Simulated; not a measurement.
# What PBE and CCSD(T) cost for C3H2N

C3H2N has 6 atoms, and is taken here as neutral and with spin multiplicity 2. A run at the CCSD(T)/def2-TZVPP level (152 basis functions) took 70 s, on 2 threads of an Arm Neoverse V2.

Neighbour distances: C–N 1.23 to 1.31 Å, C–C 1.20 Å, C–H 1.06 to 1.09 Å. Single points, computed with an electronic-structure code. Settings: def2-TZVPP (152 functions); unrestricted. Each one ran with 2 threads of an Arm Neoverse V2.
- PBE-D4: 1.7 s; energy −169.96140 hartree
- r²SCAN-D4: 4.4 s; energy −170.06701 hartree
- B3LYP-D4: 2.4 s; energy −170.17682 hartree
- PBE0-D4: 2.4 s; energy −169.95927 hartree
- ωB97M-V: 7.5 s; energy −170.09967 hartree
- CCSD(T) (4 frozen orbitals): 70 s; energy −169.79668 hartree, correlation energy −0.67401 hartree

No ratio to PBE-D4 is drawn for the higher levels, because of different settings or searches for a lower state. ⟨S²⟩ of the unrestricted determinant reaches 1.00, against 0.75 for a pure spin state. The T1 diagnostic reaches 0.047, so coupled cluster is less dependable here than usual.

The CCSD(T) run was launched with `dft run in.yaml --threads 2 --pin off --events-out ev --progress --plain --max-ram 4352MiB`.

Times are wall-clock times, each measured once on a host shared with other jobs, which makes it rough. The program was a development build of December 2026, and later builds may differ in speed. Unless noted, its times include a search for a lower state from other starts. The results hold for the settings shown, and need not be converged.
